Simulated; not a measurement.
# C2HBr2F at 11 levels of theory: results, times and hardware

C2HBr2F (SMILES FC(Br)=CBr) has 6 atoms, and is taken here as neutral and with spin multiplicity 1. A run at the CCSD(T)/def2-TZVPP level (203 basis functions) took 79 s, on 4 threads of an Intel Xeon at 2.6 GHz. Every run below took under five minutes.

Neighbour distances: C–Br 1.87 Å, C–F 1.32 Å, C–C 1.32 Å, C–H 1.08 Å. Single points, computed with an electronic-structure code. Hardware for each run: 4 threads of an Intel Xeon at 2.6 GHz.

| Method | Basis | Energy (hartree) | Correlation energy (hartree) | HOMO–LUMO gap (eV) | Dipole (D) | Wall time | Notes |
| --- | --- | --- | --- | --- | --- | --- | --- |
| LDA | def2-TZVPP (203 functions) | −5316.56454 | – | 4.25 | – | 0.85 s |  |
| BLYP-D4 | def2-TZVPP (203 functions) | −5325.03673 | – | 4.25 | – | 1.4 s |  |
| B97M-V | def2-TZVPP (203 functions) | −5324.04560 | – | 4.95 | – | 5.5 s |  |
| r²SCAN-D4 | def2-TZVPP (203 functions) | −5324.89147 | – | 4.73 | 1.13 | 3.0 s | also forces |
| HSE06-D4 | def2-TZVPP (203 functions) | −5324.22913 | – | 5.71 | – | 2.6 s |  |
| PBE0-D4 | def2-TZVPP (203 functions) | −5324.22833 | – | 6.49 | – | 2.3 s |  |
| r²SCAN0-D4 | def2-TZVPP (203 functions) | −5324.86266 | – | 6.75 | – | 3.4 s |  |
| B2PLYP | def2-TZVPP (203 functions) | −5324.11839 | – | – | – | 4.1 s | 21 frozen orbitals |
| MP2 | def2-QZVPP (379 functions) | −5322.51328 | −1.79197 | – | – | 14 s | 21 frozen orbitals |
| RPA@PBE | def2-TZVPP (203 functions) | −5322.21597 | −1.66772 | – | – | 3.0 s | 21 frozen orbitals |
| CCSD(T) | def2-TZVPP (203 functions) | −5321.78561 | −1.17066 | – | – | 79 s | 21 frozen orbitals |

At the same numerical settings on the same kind of machine, B2PLYP/def2-TZVPP took about 2.9 times as long as BLYP-D4/def2-TZVPP, RPA@PBE/def2-TZVPP about 2.1 times and CCSD(T)/def2-TZVPP about 56 times. No ratio to BLYP-D4/def2-TZVPP is drawn for r²SCAN-D4/def2-TZVPP or MP2/def2-QZVPP, since the runs differ in settings.

The CCSD(T)/def2-TZVPP run was launched with `dft run in.yaml --threads 4 --pin off --events-out ev --progress --plain --max-ram 10444MiB`.

Each time is the wall time of a single run on a host shared with other jobs, which makes it rough. The times of the program are those of a development build of December 2026. Unless noted, its times include a search for a lower state from other starts. Results belong to these settings; their convergence is not shown here.
